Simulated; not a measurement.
# How long does CCSD(T) take for C4H7NO2S?

C4H7NO2S (SMILES CC(=S)OCC(N)=O) has 15 atoms, and is taken here as neutral and with spin multiplicity 1. A run at the CCSD(T)/def2-SVP level (151 basis functions) took 56 s, on 4 threads of an Arm Neoverse V1.

Neighbour distances include: C–S 1.64 Å, C–O 1.22 to 1.43 Å, C–N 1.36 Å, C–C 1.50 to 1.53 Å. Single points, run with an electronic-structure code. Each run used 4 threads of an Arm Neoverse V1.
- MP2 (def2-TZVPP, 357 functions; 12 frozen orbitals): 13 s; energy −758.91297 hartree, correlation energy −1.49560 hartree
- CCSD(T) (def2-SVP, 151 functions; 12 frozen orbitals): 56 s; energy −758.15410 hartree, correlation energy −1.29374 hartree

No ratio is drawn from the two times, since the runs differ in settings.

Another geometry was used too. Neighbour distances include: C–S 1.63 Å, C–O 1.20 to 1.41 Å, C–N 1.35 Å, C–C 1.49 to 1.53 Å. Single point, run with an electronic-structure code. Settings: def2-SVP (151 functions); no search from other starts. r²SCAN-D4 took 2.8 s on 4 threads of an Arm Neoverse V1. Result: energy −759.42408 hartree.

The CCSD(T)/def2-SVP run was launched with `dft run input.yaml --threads 4 --pin off --max-ram 7830MiB --events-out events.jsonl --progress --plain --runs-dir runs`.

Times are wall-clock times, each measured once on a shared host, where other jobs can slow it. The times of the program are those of a development build of December 2026. Unless noted, its times include a search for a lower state from other starts. Results belong to these settings; their convergence is not shown here.
